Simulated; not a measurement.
Be2: results and run times by method

Be2 has 2 atoms, and is taken here as neutral and with spin multiplicity 1. A run at the CCSD(T)/def2-QZVPP level (72 basis functions) needed 0.60 s, on 1 thread of an Arm Neoverse V2.

No bond of normal length joins Be and Be, which come within 2.52 Å. Single points, run with an electronic-structure code. Settings: def2-QZVPP (72 functions). Each one ran with 1 thread of an Arm Neoverse V2.

Method   Energy (hartree)  Correlation energy (hartree)  Wall time  Notes
BLYP     −29.33242         –                             1.5 s      unrestricted
PBE      −29.27502         –                             2.9 s      unrestricted
B97M-V   −29.38517         –                             2.5 s      unrestricted
r²SCAN   −29.31558         –                             6.5 s      unrestricted
HF       −29.15543         –                             1.0 s      unrestricted
B3LYP    −29.35353         –                             2.2 s      unrestricted
PBE0     −29.28512         –                             2.4 s      unrestricted
ωB97M-V  −29.32479         –                             3.4 s      unrestricted
B2PLYP   −29.29939         –                             2.7 s      2 frozen orbitals; unrestricted
CCSD(T)  −29.23877         −0.10336                      0.60 s     2 frozen orbitals

No ratio to PBE is drawn for the higher levels, because of different settings or searches for a lower state. ⟨S²⟩ of the unrestricted determinant reaches 0.83, against 0.00 for a pure spin state.

The CCSD(T) run was launched with:
    dft run in.yaml --threads 1 --pin off --events-out ev --progress --plain --max-ram 2393MiB

Times are wall-clock times, each measured once on a shared host, where other jobs can slow it. The times of the program are those of a development build of December 2026. Unless noted, its times include a search for a lower state from other starts. Results belong to these settings; their convergence is not shown here.
